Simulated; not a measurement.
What LDA and CCSD(T) cost for C2H9NOSi

C2H9NOSi (SMILES C[SiH](O)CN) has 14 atoms, and is taken here as neutral and with spin multiplicity 1. A run at the CCSD(T)/def2-TZVPP level (292 basis functions) finished in 4.7 min, on 4 threads of an Arm Neoverse V2. Every run below took under five minutes.

Neighbour distances include: Si–O 1.66 Å, Si–C 1.86 to 1.87 Å, C–N 1.46 Å, Si–H 1.49 Å. Single points, computed with an electronic-structure code. Each one ran with 4 threads of an Arm Neoverse V2.

Method     Basis                       Energy (hartree)  Correlation energy (hartree)  HOMO–LUMO gap (eV)  Dipole (D)  Wall time  Notes
LDA        def2-TZVPP (292 functions)  −498.32705        –                             4.90                –           1.4 s
revPBE-D4  def2-TZVPP (292 functions)  −501.15237        –                             5.03                –           2.2 s
B97M-V     def2-TZVPP (292 functions)  −501.14970        –                             5.69                –           11 s
r²SCAN-D4  def2-TZVPP (292 functions)  −501.11192        –                             5.89                0.44        5.5 s      also forces
HSE06-D4   def2-TZVPP (292 functions)  −500.87747        –                             6.54                –           3.5 s
PBE0-D4    def2-TZVPP (292 functions)  −500.89625        –                             7.32                –           3.2 s
ωB97X-V    def2-TZVPP (292 functions)  −501.14480        –                             11.71               –           8.5 s
PBE-QIDH   def2-TZVPP (292 functions)  −500.77852        –                             –                   –           6.5 s      9 frozen orbitals
MP2        def2-QZVPP (568 functions)  −500.40286        −1.00325                      –                   –           29 s       9 frozen orbitals
RPA@PBE    def2-TZVPP (292 functions)  −500.86704        −1.54221                      –                   –           6.5 s      9 frozen orbitals
CCSD(T)    def2-TZVPP (292 functions)  −500.39925        −1.01925                      –                   –           4.7 min    9 frozen orbitals

On like hardware and at like settings, PBE-QIDH/def2-TZVPP took about 4.8 times as long as LDA/def2-TZVPP, RPA@PBE/def2-TZVPP about 4.8 times and CCSD(T)/def2-TZVPP about 210 times. No ratio to LDA/def2-TZVPP is drawn for r²SCAN-D4/def2-TZVPP or MP2/def2-QZVPP, since the runs differ in settings.

The CCSD(T)/def2-TZVPP run was launched with:
    dft run in.yaml --threads 4 --pin off --events-out ev --progress --plain --max-ram 10444MiB

Each time is the wall time of a single run on a shared host, where other jobs can slow it. The program was a development build of December 2026, and later builds may differ in speed. Unless noted, its times include a search for a lower state from other starts. Results belong to these settings; their convergence is not shown here.
